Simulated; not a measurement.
Timings for C6H6: PBEsol, CCSD(T) and more

C6H6 (SMILES c1ccccc1) has 12 atoms, and is taken here as neutral and with spin multiplicity 3, which need not be its ground state. A run at the CCSD(T)/def2-SVP level (114 basis functions) finished in 3.5 min, on 1 thread of an Arm Neoverse N1. Every run below took under five minutes.

Neighbour distances: C–C 1.39 Å, C–H 1.08 Å. Single points, computed with an electronic-structure code. Settings: unrestricted.

Method     Basis                        Energy (hartree)  Correlation energy (hartree)  Wall time  Hardware                    Notes
PBEsol-D4  def2-mTZVPP (144 functions)  −230.84282        –                             13 s       4 threads, Arm Neoverse V1  also forces
B3LYP-D4   def2-TZVPP (270 functions)   −232.19370        –                             6.0 s      4 threads, Arm Neoverse V1  no search from other starts; also forces
MP2        def2-SVP (114 functions)     −231.11493        −0.70614                      19 s       1 thread, Arm Neoverse N1   6 frozen orbitals
CCSD       def2-SVP (114 functions)     −231.19114        −0.78235                      1.9 min    1 thread, Arm Neoverse N1   6 frozen orbitals
CCSD(T)    def2-SVP (114 functions)     −231.22247        −0.81368                      3.5 min    1 thread, Arm Neoverse N1   6 frozen orbitals

No ratio to PBEsol-D4/def2-mTZVPP is drawn for the higher levels, since the runs differ in hardware or settings. ⟨S²⟩ of the unrestricted determinant reaches 2.34, against 2.00 for a pure spin state. MP2/def2-SVP gives 87 % of the correlation energy of CCSD(T)/def2-SVP.

The CCSD(T)/def2-SVP run was launched with:
    dft run run.yaml --threads 1 --pin off --max-ram 3480MiB --events-out events.jsonl --progress --plain --runs-dir runs

Times are wall-clock times, each measured once on a host shared with other jobs, which makes it rough. The program was a development build of December 2026, and later builds may differ in speed. Unless noted, its times include a search for a lower state from other starts. The results hold for the settings shown, and need not be converged.
